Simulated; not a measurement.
# How long does CCSD(T) take for CGaO?

CGaO has 3 atoms, and is taken here as neutral and with spin multiplicity 6, which need not be its ground state. A run at the CCSD(T)/def2-TZVPP level (110 basis functions) needed 39 s, on one NVIDIA H100 GPU and 2 threads of an AMD EPYC 7R13 (Zen 3).

Neighbour distances: Ga–C 1.84 Å, C–O 1.16 Å. Single points, run with an electronic-structure code.

| Method | Basis | Energy (hartree) | Correlation energy (hartree) | Dipole (D) | Wall time | Hardware | Notes |
| --- | --- | --- | --- | --- | --- | --- | --- |
| PBE | cc-pVDZ (55 functions) | −2037.30335 | – | – | 8.0 s | 1 thread, Arm Neoverse V2 | unrestricted |
| r²SCAN | cc-pVDZ (55 functions) | −2037.66633 | – | 1.69 | 16 s | 1 thread, Arm Neoverse V2 | unrestricted; also forces |
| HF | cc-pVDZ (55 functions) | −2035.63440 | – | – | 1.9 s | 1 thread, Arm Neoverse V2 | unrestricted |
| B3LYP | cc-pVDZ (55 functions) | −2037.76823 | – | – | 7.0 s | 1 thread, Arm Neoverse V2 | unrestricted |
| BHLYP | cc-pVDZ (55 functions) | −2037.65540 | – | – | 3.0 s | 1 thread, Arm Neoverse V2 | unrestricted |
| CAM-B3LYP | cc-pVDZ (55 functions) | −2037.79264 | – | – | 2.5 s | 1 thread, Arm Neoverse V2 | unrestricted |
| B2PLYP | cc-pVDZ (55 functions) | −2037.20594 | – | – | 7.5 s | 1 thread, Arm Neoverse V2 | 16 frozen orbitals; unrestricted |
| MP2 | cc-pVDZ (55 functions) | −2035.86731 | −0.23291 | – | 1.9 s | 1 thread, Arm Neoverse V2 | 16 frozen orbitals; unrestricted; no search from other starts; also forces |
| RPA@PBE | cc-pVDZ (55 functions) | −2036.02739 | −0.42708 | – | 12 s | 1 thread, Arm Neoverse V2 | 16 frozen orbitals; unrestricted |
| FIC-NEVPT4(SD)(9,8) | STO-3G (28 functions) | −2012.18751 | – | – | 5.5 s | 1 thread, Arm Neoverse V2 | frozen core; restricted open-shell |
| CCSD(T) | cc-pVDZ (55 functions) | −2035.90413 | −0.26973 | – | 14 s | 1 thread, Arm Neoverse V2 | 16 frozen orbitals; unrestricted; also forces |
| CCSD(T) | def2-TZVPP (110 functions) | −2036.05060 | −0.35462 | – | 39 s | 1 × NVIDIA H100 + 2 threads, AMD EPYC 7R13 (Zen 3) | 16 frozen orbitals; restricted open-shell |

No ratio to PBE/cc-pVDZ is drawn for the higher levels, because of different hardware or settings or searches for a lower state.

The CCSD(T)/def2-TZVPP run was launched with `dft run in.yaml --threads 2 --pin off --events-out ev --progress --plain --max-ram 24576MiB --backend cuda --devices 0, --max-vram 18GiB`.

Each time is the wall time of a single run on a host shared with other jobs, which makes it rough. Other jobs may have used the GPU too. The program was a development build of December 2026, and later builds may differ in speed. Unless noted, its times include a search for a lower state from other starts. Results belong to these settings; their convergence is not shown here.
